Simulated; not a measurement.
# The cost of calculations on PNS

PNS (SMILES N1=PS1) has 3 atoms, and is taken here as neutral and with spin multiplicity 1. A run at the CCSD(T)/def2-TZVPP level (115 basis functions) finished in 6.3 s, on 1 thread of an Arm Neoverse V1. Every run below took under ten seconds.

Neighbour distances: P–S 2.14 Å, N–S 1.92 Å, P–N 1.57 Å. Single points, computed with an electronic-structure code. Each run used 1 thread of an Arm Neoverse V1.
- PBE0 (def2-TZVPD, 126 functions; also forces): 3.3 s; energy −793.94384 hartree, HOMO–LUMO gap 3.33 eV, dipole 2.57 D
- CCSD(T) (def2-TZVPP, 115 functions; 11 frozen orbitals): 6.3 s; energy −793.24447 hartree, correlation energy −0.56930 hartree

No cost ratio is given, since the runs differ in settings.

Another geometry was used too. Neighbour distances: P–S 2.07 Å, N–S 1.85 Å, P–N 1.55 Å. Single point, run with an electronic-structure code. Settings: def2-SVP (50 functions); no search from other starts. r²SCAN-D4 took 1.1 s on 1 thread of an Arm Neoverse V1. Result: energy −793.85850 hartree.

The CCSD(T)/def2-TZVPP run was launched with `dft run input.yaml --threads 1 --pin off --max-ram 2610MiB --events-out events.jsonl --progress --plain --runs-dir runs`.

Each time is the wall time of a single run on a shared host, where other jobs can slow it. The times of the program are those of a development build of December 2026. Unless noted, its times include a search for a lower state from other starts. The results hold for the settings shown, and need not be converged.
